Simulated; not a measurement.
# The cost of calculations on TiAl31N32

The system is a supercell of composition TiAl31N32. A run at the r²SCAN level (64 atoms, 1×1×1 shifted k mesh) finished in 6.5 s, on one NVIDIA GB200 GPU and 8 threads of an Arm Neoverse V2.

Cell: 64 atoms, edges of 8.755 Å, angles of 90°, 10.49 Å³ per atom. Single point with forces, populations and analysis of states, run with an electronic-structure code. Settings: plane waves to 500 eV with PAW; a 1×1×1 shifted k mesh; spin-polarised; symmetry off. r²SCAN took 6.5 s on one NVIDIA GB200 GPU and 8 threads of an Arm Neoverse V2. Result: gap 0.63 eV, largest force 0.722 eV/Å, net moment 1.00 μB.

The forces show that the atoms are well away from equilibrium.

Starting cell: 64 atoms, edges of 8.755 Å, angles of 90°, 10.49 Å³ per atom. Its atoms' positions may differ from those above. Relaxation of the atoms, computed with an electronic-structure code. Further output: populations. Settings: plane waves to 420 eV with PAW; a 1×1×1 shifted k mesh; spin-polarised; symmetry off. PBEsol took 10 s on one NVIDIA GB200 GPU and 8 threads of an Arm Neoverse V2. Result: gap 0.21 eV, net moment 1.00 μB.

The r²SCAN run was launched with `dft run in.yaml --threads 8 --pin off --max-ram 118750MiB --runs-dir r --events-out ev --progress --plain --backend cuda --devices 0, --max-vram 170GiB`.

Each time is the wall time of a single run on a shared host, where other jobs can slow it. Other jobs may have used the GPU too. The times of the program are those of a development build of December 2026. With spin, its times can include a search for a lower state. Gaps lie between the cell's highest filled and lowest empty level on the k mesh. The 1×1×1 mesh is coarse, and a denser one would cost more. The results hold for the settings shown, and need not be converged.
